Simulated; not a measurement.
The cost of calculations on Sn5Cl4

Sn5Cl4 has 9 atoms, and is taken here with a charge of +1 and with spin multiplicity 2. A run at the MP2/def2-SVP level (202 basis functions) finished in 53 s, on 6 threads of an Intel Xeon at 2.5 GHz, building on an earlier run.

Neighbour distances: Sn–Sn 2.81 to 2.98 Å, Sn–Cl 2.59 to 2.68 Å. Single points, run with an electronic-structure code. Settings: def2-SVP (202 functions); unrestricted; no search from other starts; core potential; started from an earlier run. Hardware for each run: 6 threads of an Intel Xeon at 2.5 GHz.

Method     Energy (hartree)  Correlation energy (hartree)  Wall time  Notes
PBE-D4     −2911.11820       –                             13 s       also forces
r²SCAN-D4  −2912.12962       –                             30 s
PBE0-D4    −2911.28419       –                             32 s
PBE-QIDH   −2909.43729       –                             50 s       40 frozen orbitals
MP2        −2905.22857       −0.95733                      53 s       40 frozen orbitals

No ratio to PBE-D4 is drawn for the higher levels, since the runs differ in settings.

The MP2 run was launched with:
    dft run in.yaml --threads 6 --pin off --events-out ev --progress --plain --max-ram 7833MiB

Each time is the wall time of a single run on a host shared with other jobs, which makes it rough. The times of the program are those of a development build of December 2026. The results hold for the settings shown, and need not be converged.
